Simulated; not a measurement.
# What r²SCAN and PBE0 cost for MgSO2

MgSO2 (SMILES [O]1[Mg-]2[O][S+]12) has 4 atoms, and is taken here as neutral and with spin multiplicity 1. A run at the PBE0/def2-TZVPD level (161 basis functions) needed 3.6 s, on 2 threads of an Arm Neoverse V1. Every run below took under ten seconds.

Neighbour distances: Mg–S 2.60 Å, S–O 1.51 Å, Mg–O 2.12 Å. Single points, run with an electronic-structure code. Each one ran with 2 threads of an Arm Neoverse V1.
- r²SCAN-D4 (def2-SVP, 64 functions; no search from other starts): 1.5 s; energy −748.24674 hartree
- HF (STO-3G, 28 functions): 0.12 s; energy −737.77180 hartree

No ratio is drawn from the two times, since the runs differ in settings.

Another geometry was used too. Neighbour distances: Mg–S 2.62 Å, S–O 1.53 Å, Mg–O 2.06 Å. Single point, run with an electronic-structure code. Settings: def2-TZVPD (161 functions). PBE0 took 3.6 s on 2 threads of an Arm Neoverse V1. Result: energy −748.37819 hartree.

The PBE0/def2-TZVPD run was launched with `dft run input.yaml --threads 2 --pin off --max-ram 4350MiB --events-out events.jsonl --progress --plain --runs-dir runs`.

Each time is the wall time of a single run on a shared host, where other jobs can slow it. The times of the program are those of a development build of December 2026. Unless noted, its times include a search for a lower state from other starts. The results hold for the settings shown, and need not be converged.
